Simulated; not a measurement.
# What MP2 and CCSD(T) cost for CH9N3Zr

CH9N3Zr has 14 atoms, and is taken here as neutral and with spin multiplicity 1. A run at the CCSD(T)/def2-SVP level (132 basis functions) took 59 s, on 2 threads of an Arm Neoverse V1. Every run below took under a minute.

Neighbour distances include: Zr–N 2.03 to 2.32 Å, N–N 1.40 Å, C–N 1.43 Å, Zr–H 1.88 Å. Single points, computed with an electronic-structure code. Settings: core potential. Each one ran with 2 threads of an Arm Neoverse V1.

| Method | Basis | Energy (hartree) | Correlation energy (hartree) | Wall time | Notes |
| --- | --- | --- | --- | --- | --- |
| MP2 | def2-TZVPP (306 functions) | −254.26642 | −1.18507 | 13 s | 4 frozen orbitals |
| CCSD(T) | def2-SVP (132 functions) | −253.83022 | −1.00318 | 59 s | 4 frozen orbitals |

No cost ratio is given, since the runs differ in settings.

The CCSD(T)/def2-SVP run was launched with `dft run input.yaml --threads 2 --pin off --max-ram 6090MiB --events-out events.jsonl --progress --plain --runs-dir runs`.

Each time is the wall time of a single run on a shared host, where other jobs can slow it. The times of the program are those of a development build of December 2026. Unless noted, its times include a search for a lower state from other starts. Results belong to these settings; their convergence is not shown here.
